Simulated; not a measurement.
# Timings for Zr9Cu20O21: PBE and r²SCAN

The system is an interface cell of composition Zr9Cu20O21. A relaxation of the atoms at the r²SCAN+rVV10 level (50 atoms, 12×12×1 k mesh) took 96 s, on one NVIDIA H100 GPU and 4 threads of an AMD EPYC 7R13 (Zen 3). Every run below took under five minutes.

Starting cell: 50 atoms, edges of 9.501, 3.591 and 27.944 Å, angles of 90°, 90° and 100.9°. Relaxation of the atoms, computed with an electronic-structure code. Settings: plane waves to 500 eV with PAW (an earlier set); a 12×12×1 k mesh; no spin polarisation. r²SCAN+rVV10 took 96 s on one NVIDIA H100 GPU and 4 threads of an AMD EPYC 7R13 (Zen 3). Result: no gap.

Another structure of this composition, at the start: 50 atoms, edges of 9.571, 3.617 and 28.053 Å, angles of 90°, 90° and 100.9°. Relaxation of the atoms, computed with an electronic-structure code. Settings: plane waves to 420 eV with PAW (an earlier set); a 10×10×1 k mesh; no spin polarisation. PBE took 36 s on one NVIDIA H100 GPU and 4 threads of an AMD EPYC 7R13 (Zen 3). Result: no gap.

Each time is the wall time of a single run on a shared host, where other jobs can slow it. Other jobs may have used the GPU too. The times of the program are those of a development build of December 2026. The results hold for the settings shown, and need not be converged.
